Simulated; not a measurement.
# What PBE and CCSD(T) cost for GaSi2NH7F

GaSi2NH7F (SMILES F[SiH2][N]([SiH3])[GaH2]) has 12 atoms, and is taken here as neutral and with spin multiplicity 1. A run at the CCSD(T)/def2-TZVPP level (292 basis functions) needed 9.0 s, on one NVIDIA H100 GPU and 2 threads of an AMD EPYC 7R13 (Zen 3). Every run below took under a minute.

Neighbour distances include: Ga–N 1.86 Å, Si–F 1.60 Å, Si–N 1.71 to 1.74 Å, Ga–H 1.56 Å. Single points, run with an electronic-structure code. Each run used one NVIDIA H100 GPU and 2 threads of an AMD EPYC 7R13 (Zen 3).

| Method | Basis | Energy (hartree) | Correlation energy (hartree) | HOMO–LUMO gap (eV) | Dipole (D) | Wall time | Notes |
| --- | --- | --- | --- | --- | --- | --- | --- |
| PBE-D4 | def2-TZVPP (292 functions) | −2662.08819 | – | 4.54 | 1.72 | 9.6 s | also forces |
| r²SCAN-D4 | def2-TZVPP (292 functions) | −2662.71827 | – | 5.10 | 1.78 | 13 s | also forces |
| PBE0-D4 | def2-TZVPP (292 functions) | −2662.19546 | – | 6.60 | – | 13 s |  |
| ωB97M-V | def2-TZVPP (292 functions) | −2662.64954 | – | 10.54 | 1.87 | 9.1 s | also forces |
| ωB97X-V | def2-TZVPP (292 functions) | −2662.53581 | – | 10.88 | – | 17 s |  |
| B2PLYP | def2-TZVPP (292 functions) | −2662.14961 | – | – | – | 7.0 s | 21 frozen orbitals |
| MP2 | def2-QZVPP (553 functions) | −2660.61673 | −1.24584 | – | – | 13 s | 21 frozen orbitals |
| CCSD(T) | def2-TZVPP (292 functions) | −2660.31938 | −1.01588 | – | – | 9.0 s | 21 frozen orbitals |

No ratio to PBE-D4/def2-TZVPP is drawn for the higher levels, because of different settings or a GPU on a shared host. A busy host probably lengthened these runs.

The CCSD(T)/def2-TZVPP run was launched with `dft run in.yaml --threads 2 --pin off --events-out ev --progress --plain --max-ram 32768MiB --backend cuda --devices 0, --max-vram 18GiB`.

Each time is the wall time of a single run on a host shared with other jobs, which makes it rough. Other jobs may have used the GPU too. The times of the program are those of a development build of December 2026. Unless noted, its times include a search for a lower state from other starts. Results belong to these settings; their convergence is not shown here.
